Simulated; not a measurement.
# What HF and r²SCAN cost for CH4AlBCl

CH4AlBCl has 8 atoms, and is taken here with a charge of +1 and with spin multiplicity 1. A run at the r²SCAN-D4/def2-SVP level (84 basis functions) needed 1.6 s, on 2 threads of an Intel Xeon Platinum 8259CL (Cascade Lake). Every run below took under ten seconds.

Neighbour distances: B–Cl 1.57 Å, B–C 1.49 Å, Al–H 1.60 Å, C–H 1.09 to 1.12 Å. No bond of normal length joins CH3BCl and AlH, which come within 1.91 Å. Single points, run with an electronic-structure code. Each one ran with 2 threads of an Intel Xeon Platinum 8259CL (Cascade Lake).
- r²SCAN-D4 (def2-SVP, 84 functions; no search from other starts): 1.6 s; energy −767.27956 hartree, HOMO–LUMO gap 1.22 eV
- HF (STO-3G, 32 functions): 0.16 s; energy −757.36312 hartree

No cost ratio is given, since the runs differ in settings.

The r²SCAN-D4/def2-SVP run was launched with `dft run input.yaml --threads 2 --pin off --max-ram 4350MiB --events-out events.jsonl --progress --plain --runs-dir runs`.

Times are wall-clock times, each measured once on a host shared with other jobs, which makes it rough. The program was a development build of December 2026, and later builds may differ in speed. Unless noted, its times include a search for a lower state from other starts. The results hold for the settings shown, and need not be converged.
